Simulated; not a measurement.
Sn3Te2O at 2 levels of theory: results, times and hardware

The system is a crystal of composition Sn3Te2O. A run at the r²SCAN level (6 atoms, 8×8×4 k mesh) finished in 43 s, on 1 thread of an Intel Xeon 6975P-C (Granite Rapids). Every run below took under five minutes.

Cell: 6 atoms, space group Pmm2, edges of 4.261, 4.501 and 8.809 Å, angles of 90°, 28.16 Å³ per atom. Single points with forces and stress, computed with an electronic-structure code. Settings: an 8×8×4 k mesh; no spin polarisation. Each run used 1 thread of an Intel Xeon 6975P-C (Granite Rapids).

Method  Basis        Gap (eV)  Pressure (GPa)  Largest force (eV/Å)  Wall time  Notes
PBE     PAW, 420 eV  none      0.0             0.009                 2.5 min    also bands on a path, DOS, Bader charges, populations and fields on a grid
r²SCAN  PAW, 500 eV  none      −1.4            0.424                 43 s

No cost ratio is given, since the runs differ in settings.

The r²SCAN run was launched with:
    dft run input.yaml --threads 1 --pin off --max-ram 2560MiB --backend cpu --events-out ev --progress --plain --runs-dir out

Each time is the wall time of a single run on a host shared with other jobs, which makes it rough. The program was a development build of December 2026, and later builds may differ in speed. Results belong to these settings; their convergence is not shown here.
